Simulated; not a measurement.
Timings for BSnSiH3ClF: r²SCAN and PBE0

BSnSiH3ClF has 8 atoms, and is taken here as neutral and with spin multiplicity 3, which need not be its ground state. A run at the PBE0/def2-TZVPD level (249 basis functions) needed 17 s, on 2 threads of an Intel Xeon 6975P-C (Granite Rapids). Every run below took under a minute.

Neighbour distances include: Sn–Cl 2.44 Å, B–Sn 2.40 Å, Si–F 1.63 Å, B–Si 1.87 Å. Single point, computed with an electronic-structure code. Settings: def2-TZVPD (249 functions); unrestricted; core potential. PBE0 took 17 s on 2 threads of an Intel Xeon 6975P-C (Granite Rapids). Result: energy −1090.19910 hartree.

Another geometry was used too. Neighbour distances include: Sn–Cl 2.40 Å, B–Sn 2.51 Å, Si–F 1.64 Å, B–Si 1.89 Å. Single point, run with an electronic-structure code. Settings: def2-SVP (105 functions); unrestricted; no search from other starts; core potential. r²SCAN-D4 took 2.9 s on 2 threads of an Intel Xeon 6975P-C (Granite Rapids). Result: energy −1090.14337 hartree.

The PBE0/def2-TZVPD run was launched with:
    dft run input.yaml --threads 2 --pin off --max-ram 4350MiB --events-out events.jsonl --progress --plain --runs-dir runs

Each time is the wall time of a single run on a host shared with other jobs, which makes it rough. The times of the program are those of a development build of December 2026. Unless noted, its times include a search for a lower state from other starts. The results hold for the settings shown, and need not be converged.
